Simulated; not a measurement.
# CH3F3SZr at 3 levels of theory: results, times and hardware

CH3F3SZr has 9 atoms, and is taken here with a charge of −1 and with spin multiplicity 2. A run at the PBE0-D4/def2-TZVPD level (270 basis functions) finished in 21 s, on 4 threads of an Arm Neoverse V1. Every run below took under a minute.

Neighbour distances include: Zr–S 2.43 Å, Zr–F 1.91 Å, Zr–C 3.06 Å, C–S 1.85 Å. Single points, run with an electronic-structure code. Settings: def2-TZVPD (270 functions); unrestricted; no search from other starts; core potential. Each one ran with 4 threads of an Arm Neoverse V1.
- PBE-D4 (started from an earlier run): 12 s; energy −784.68251 hartree
- PBE0-D4: 21 s; energy −784.67997 hartree
- r²SCANh-D4 (started from an earlier run): 29 s; energy −784.97892 hartree

No ratio to PBE-D4 is drawn for PBE0-D4 or r²SCANh-D4, because of different settings or a start from an earlier run. The highest filled level lies above zero in at least one run, where the extra charge is then held only by the finite basis.

The PBE0-D4 run was launched with `dft run in.yaml --threads 4 --pin off --events-out ev --progress --plain --max-ram 8704MiB`.

Times are wall-clock times, each measured once on a shared host, where other jobs can slow it. The program was a development build of December 2026, and later builds may differ in speed. Results belong to these settings; their convergence is not shown here.
